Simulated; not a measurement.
# GeH2O2Cl: results and run times by method

GeH2O2Cl (SMILES [OH][Ge]([OH])[Cl]) has 6 atoms, and is taken here as neutral and with spin multiplicity 2. A run at the CCSD(T)/def2-TZVPP level (180 basis functions) finished in 9.5 s, on one NVIDIA H100 GPU and 2 threads of an AMD EPYC 7R13 (Zen 3).

Neighbour distances: Ge–Cl 2.17 Å, Ge–O 1.77 to 1.78 Å, O–H 0.96 Å. Single points, computed with an electronic-structure code. Settings: unrestricted.

| Method | Basis | Energy (hartree) | Correlation energy (hartree) | Dipole (D) | Wall time | Hardware | Notes |
| --- | --- | --- | --- | --- | --- | --- | --- |
| PBE-D4 | def2-TZVPP (180 functions) | −2688.35556 | – | 2.15 | 3.1 s | 2 threads, AMD EPYC 7R13 (Zen 3) | also forces |
| r²SCAN-D4 | def2-TZVPP (180 functions) | −2688.90031 | – | 2.23 | 6.5 s | 2 threads, AMD EPYC 7R13 (Zen 3) | also forces |
| B3LYP-D4 | def2-TZVPP (180 functions) | −2689.07414 | – | 2.23 | 6.0 s | 2 threads, AMD EPYC 7R13 (Zen 3) | also forces |
| PBE0-D4 | def2-TZVPP (180 functions) | −2688.43818 | – | – | 5.5 s | 2 threads, AMD EPYC 7R13 (Zen 3) |  |
| ωB97M-V | def2-TZVPP (180 functions) | −2688.82682 | – | 2.27 | 14 s | 2 threads, AMD EPYC 7R13 (Zen 3) | also forces |
| B2PLYP | def2-TZVPP (180 functions) | −2688.41590 | – | – | 7.0 s | 2 threads, AMD EPYC 7R13 (Zen 3) | 16 frozen orbitals |
| MP2 | def2-QZVPP (333 functions) | −2687.19985 | −1.21985 | – | 8.5 s | 1 × NVIDIA H100 + 2 threads, AMD EPYC 7R13 (Zen 3) | 16 frozen orbitals |
| CCSD(T) | def2-TZVPP (180 functions) | −2686.86668 | −0.94902 | – | 9.5 s | 1 × NVIDIA H100 + 2 threads, AMD EPYC 7R13 (Zen 3) | 16 frozen orbitals |

No ratio to PBE-D4/def2-TZVPP is drawn for the higher levels, because of different hardware or settings or searches for a lower state.

The CCSD(T)/def2-TZVPP run was launched with `dft run in.yaml --threads 2 --pin off --events-out ev --progress --plain --max-ram 32768MiB --backend cuda --devices 0, --max-vram 18GiB`.

Times are wall-clock times, each measured once on a host shared with other jobs, which makes it rough. Other jobs may have used the GPU too. The program was a development build of December 2026, and later builds may differ in speed. Unless noted, its times include a search for a lower state from other starts. The results hold for the settings shown, and need not be converged.
